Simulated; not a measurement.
C2H6FSi: results and run times by method

C2H6FSi (SMILES CC[SiH]F) has 10 atoms, and is taken here as neutral and with spin multiplicity 2. A run at the CCSD(T)/def2-TZVPP level (219 basis functions) needed 3.9 min, on 4 threads of an Arm Neoverse V2. Every run below took under five minutes.

Neighbour distances include: Si–F 1.61 Å, Si–C 1.87 Å, C–C 1.53 Å, Si–H 1.50 Å. Single points, computed with an electronic-structure code. Settings: unrestricted. Each one ran with 4 threads of an Arm Neoverse V2.

Method      Basis                       Energy (hartree)  Correlation energy (hartree)  Dipole (D)  Wall time  Notes
BLYP-D4     def2-TZVPP (219 functions)  −469.21421        –                             –           2.4 s
revPBE-D4   def2-TZVPP (219 functions)  −469.15934        –                             –           2.4 s
B97M-V      def2-TZVPP (219 functions)  −469.14845        –                             –           9.5 s
r²SCAN-D4   def2-TZVPP (219 functions)  −469.14447        –                             1.78        6.0 s      also forces
HSE06-D4    def2-TZVPP (219 functions)  −468.93123        –                             –           3.7 s
PBE0-D4     def2-TZVPP (219 functions)  −468.94751        –                             –           3.4 s
r²SCAN0-D4  def2-TZVPP (219 functions)  −469.12254        –                             –           6.0 s
B2PLYP      def2-TZVPP (219 functions)  −469.00785        –                             –           5.5 s      8 frozen orbitals
MP2         def2-QZVPP (421 functions)  −468.49382        −0.75950                      –           17 s       8 frozen orbitals
RPA@PBE     def2-TZVPP (219 functions)  −468.84564        −1.17877                      –           3.8 s      8 frozen orbitals
CCSD(T)     def2-TZVPP (219 functions)  −468.48440        −0.76810                      –           3.9 min    8 frozen orbitals

No ratio to BLYP-D4/def2-TZVPP is drawn for the higher levels, because of different settings or searches for a lower state.

The CCSD(T)/def2-TZVPP run was launched with:
    dft run in.yaml --threads 4 --pin off --events-out ev --progress --plain --max-ram 10444MiB

Times are wall-clock times, each measured once on a shared host, where other jobs can slow it. The times of the program are those of a development build of December 2026. Unless noted, its times include a search for a lower state from other starts. Results belong to these settings; their convergence is not shown here.
